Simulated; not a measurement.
# How long does r²SCAN take for BSnSiH3ClF?

BSnSiH3ClF has 8 atoms, and is taken here as neutral and with spin multiplicity 1. A run at the r²SCAN-D4/def2-SVP level (105 basis functions) took 1.9 s, on 2 threads of an Intel Xeon 6975P-C (Granite Rapids). Every run below took under ten seconds.

Neighbour distances include: B–Sn 2.53 Å, Si–Cl 2.03 Å, Si–F 1.63 Å, B–Si 1.89 Å. Single points, computed with an electronic-structure code. Each one ran with 2 threads of an Intel Xeon 6975P-C (Granite Rapids).

| Method | Basis | Energy (hartree) | HOMO–LUMO gap (eV) | Wall time | Notes |
| --- | --- | --- | --- | --- | --- |
| r²SCAN-D4 | def2-SVP (105 functions) | −1090.16557 | 1.77 | 1.9 s | no search from other starts; core potential |
| HF | STO-3G (58 functions) | −6827.61104 | – | 0.64 s |  |

No cost ratio is given, since the runs differ in settings.

The r²SCAN-D4/def2-SVP run was launched with `dft run input.yaml --threads 2 --pin off --max-ram 4350MiB --events-out events.jsonl --progress --plain --runs-dir runs`.

Times are wall-clock times, each measured once on a shared host, where other jobs can slow it. The times of the program are those of a development build of December 2026. Unless noted, its times include a search for a lower state from other starts. Results belong to these settings; their convergence is not shown here.
